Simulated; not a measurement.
# C3H6AgB at 2 levels of theory: results, times and hardware

C3H6AgB (SMILES CC(C)=[B][Ag]) has 11 atoms, and is taken here as neutral and with spin multiplicity 1. A run at the r²SCAN-D4/def2-SVP level (117 basis functions) needed 2.8 s, on 2 threads of an Arm Neoverse V1. Every run below took under ten seconds.

Neighbour distances: Ag–B 2.07 Å, C–C 1.51 Å, B–C 1.41 Å, C–H 1.09 Å. Single points, computed with an electronic-structure code. Hardware for each run: 2 threads of an Arm Neoverse V1.
- r²SCAN-D4 (def2-SVP, 117 functions; no search from other starts; core potential): 2.8 s; energy −289.51606 hartree
- HF (STO-3G, 53 functions): 0.95 s; energy −5286.51582 hartree

No ratio is drawn from the two times, since the runs differ in settings.

The r²SCAN-D4/def2-SVP run was launched with `dft run input.yaml --threads 2 --pin off --max-ram 4350MiB --events-out events.jsonl --progress --plain --runs-dir runs`.

Times are wall-clock times, each measured once on a shared host, where other jobs can slow it. The program was a development build of December 2026, and later builds may differ in speed. Unless noted, its times include a search for a lower state from other starts. The results hold for the settings shown, and need not be converged.
